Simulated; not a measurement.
# Timings for C3AlN3S3: PBE, PBE0 and more

C3AlN3S3 has 10 atoms, and is taken here as neutral and with spin multiplicity 3, which need not be its ground state. A run at the PBE0-D4/def2-TZVP level (334 basis functions) took 6.0 s, on one NVIDIA H100 GPU and 2 threads of an AMD EPYC 7R13 (Zen 3). Every run below took under ten seconds.

Neighbour distances: C–S 1.58 Å, Al–N 1.76 Å, C–N 1.20 Å. Single points, computed with an electronic-structure code. Settings: def2-TZVP (334 functions); unrestricted; no search from other starts. Hardware for each run: one NVIDIA H100 GPU and 2 threads of an AMD EPYC 7R13 (Zen 3).

| Method | Energy (hartree) | Wall time | Notes |
| --- | --- | --- | --- |
| PBE-D4 | −1714.82426 | 3.8 s | started from an earlier run |
| r²SCAN-D4 | −1715.51581 | 6.0 s | started from an earlier run |
| PBE0-D4 | −1714.89359 | 6.0 s |  |

No ratio to PBE-D4 is drawn for r²SCAN-D4 or PBE0-D4, because of different settings or a start from an earlier run.

The PBE0-D4 run was launched with `dft run in.yaml --threads 2 --pin off --events-out ev --progress --plain --max-ram 22528MiB --backend cuda --devices 0, --max-vram 18GiB`.

Each time is the wall time of a single run on a host shared with other jobs, which makes it rough. Other jobs may have used the GPU too. The program was a development build of December 2026, and later builds may differ in speed. The results hold for the settings shown, and need not be converged.
